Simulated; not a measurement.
# Timings for C4H7GaS: r²SCAN, CCSD(T) and more

C4H7GaS (SMILES C#C[CH2][Ga]([CH3])[SH]) has 13 atoms, and is taken here as neutral and with spin multiplicity 1. A run at the CCSD(T)/def2-SVP level (141 basis functions) finished in 93 s, on 2 threads of an AMD EPYC (Zen 3). Every run below took under five minutes.

Neighbour distances include: Ga–S 2.20 Å, Ga–C 1.96 to 2.00 Å, C–C 1.22 to 1.44 Å, S–H 1.36 Å. Single points, run with an electronic-structure code. Hardware for each run: 2 threads of an AMD EPYC (Zen 3).

| Method | Basis | Energy (hartree) | Correlation energy (hartree) | Wall time | Notes |
| --- | --- | --- | --- | --- | --- |
| MP2 | def2-TZVPP (312 functions) | −2477.43942 | −1.06059 | 34 s | 18 frozen orbitals |
| CCSD(T) | def2-SVP (141 functions) | −2476.78169 | −0.96148 | 93 s | 18 frozen orbitals |

No ratio is drawn from the two times, since the runs differ in settings.

Another geometry was used too. Neighbour distances include: Ga–S 2.26 Å, Ga–C 2.05 to 2.08 Å, C–C 1.20 to 1.44 Å, S–H 1.33 Å. Single point, run with an electronic-structure code. Settings: def2-SVP (141 functions); no search from other starts. r²SCAN-D4 took 6.3 s on 2 threads of an AMD EPYC (Zen 3). Result: energy −2479.03906 hartree, HOMO–LUMO gap 4.57 eV.

The CCSD(T)/def2-SVP run was launched with `dft run input.yaml --threads 2 --pin off --max-ram 5220MiB --events-out events.jsonl --progress --plain --runs-dir runs`.

Each time is the wall time of a single run on a host shared with other jobs, which makes it rough. The program was a development build of December 2026, and later builds may differ in speed. Unless noted, its times include a search for a lower state from other starts. The results hold for the settings shown, and need not be converged.
